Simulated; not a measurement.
BeAg2GeS4: results and run times by method

The system is a crystal of composition BeAg2GeS4. A run at the r²SCAN level (8 atoms, 8×8×8 k mesh) needed 60 s, on 2 threads of an Arm Neoverse V1. Every run below took under five minutes.

Cell: 8 atoms, space group I-42m, edges of 7.119 Å, angles of 138.3°, 138.3° and 60.4°, 19.74 Å³ per atom. Single points with forces, stress and bands on a path, run with an electronic-structure code. Settings: an 8×8×8 k mesh; no spin polarisation. Hardware for each run: 2 threads of an Arm Neoverse V1.

Method  Basis        Gap (eV)  Pressure (GPa)  Largest force (eV/Å)  Wall time
PBE     PAW, 420 eV  0.76      1.7             0.273                 26 s
r²SCAN  PAW, 500 eV  1.13      0.0             0.004                 60 s

No ratio is drawn from the two times, since the runs differ in settings.

Starting cell: 8 atoms, space group I-42m, edges of 6.995 Å, angles of 137.7°, 137.7° and 61.4°, 19.19 Å³ per atom. Relaxation of cell and atoms, computed with an electronic-structure code. Settings: plane waves to 500 eV with PAW; a 6×6×6 k mesh; no spin polarisation. r²SCAN+rVV10 took 64 s on 4 threads of an Arm Neoverse V2. Result: relaxed volume 19.47 Å³/atom, gap 1.13 eV.

The r²SCAN run was launched with:
    dft run input.yaml --threads 2 --pin off --max-ram 3686MiB --backend cpu --events-out ev --progress --plain --runs-dir out

Each time is the wall time of a single run on a host shared with other jobs, which makes it rough. The program was a development build of December 2026, and later builds may differ in speed. Gaps are read on the k mesh, which can miss the band edges. The results hold for the settings shown, and need not be converged.
